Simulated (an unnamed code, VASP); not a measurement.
Ti3Al: results and run times by method

The system is a crystal of composition Ti3Al. A run at the HSE06 level (8 atoms, 6×6×4 k mesh) took 30 s in the unnamed code, on 8 threads of an Intel Xeon 6975P-C (Granite Rapids).

Cell: 8 atoms, space group P6_3/mmc, edges of 5.687, 5.687 and 4.607 Å, angles of 90°, 90° and 120°, 16.13 Å³ per atom. Single points with forces and stress, computed with the unnamed code. Settings: no spin polarisation.

Method  Basis                         k mesh    Gap (eV)  Pressure (GPa)  Largest force (eV/Å)  Wall time  Hardware
PBEsol  PAW (an earlier set), 420 eV  12×12×12  none      0.0             0.002                 7.5 s      4 threads, Intel Xeon 6975P-C (Granite Rapids)
r²SCAN  PAW (an earlier set), 500 eV  9×9×8     none      3.3             0.074                 7.3 s      4 threads, Intel Xeon 6975P-C (Granite Rapids)
HSE06   PAW (an earlier set), 420 eV  6×6×4     none      2.5             0.081                 30 s       8 threads, Intel Xeon 6975P-C (Granite Rapids)

No ratio to PBEsol is drawn for r²SCAN or HSE06, since the runs differ in hardware or settings.

Starting cell: 8 atoms, space group P6_3/mmc, edges of 5.768, 5.768 and 4.642 Å, angles of 90°, 90° and 120°, 16.72 Å³ per atom. Relaxations of cell and atoms, run with VASP 6.6.1. Settings: no spin polarisation.

Method  Basis                    k mesh    Relaxed volume (Å³/atom)  Gap (eV)
LDA     PAW (Al, Ti_sv), 500 eV  12×12×12  15.59                     none
r²SCAN  PAW (Al, Ti_sv), 550 eV  9×9×8     16.60                     none

The HSE06 run was launched with:
    dft run input.yaml --threads 8 --pin off --max-ram 22528MiB --backend cpu --events-out ev --progress --plain --runs-dir out

Times are wall-clock times, each measured once on a host shared with other jobs, which makes it rough. The unnamed code was a development build of December 2026, and later builds may differ in speed. The results hold for the settings shown, and need not be converged.
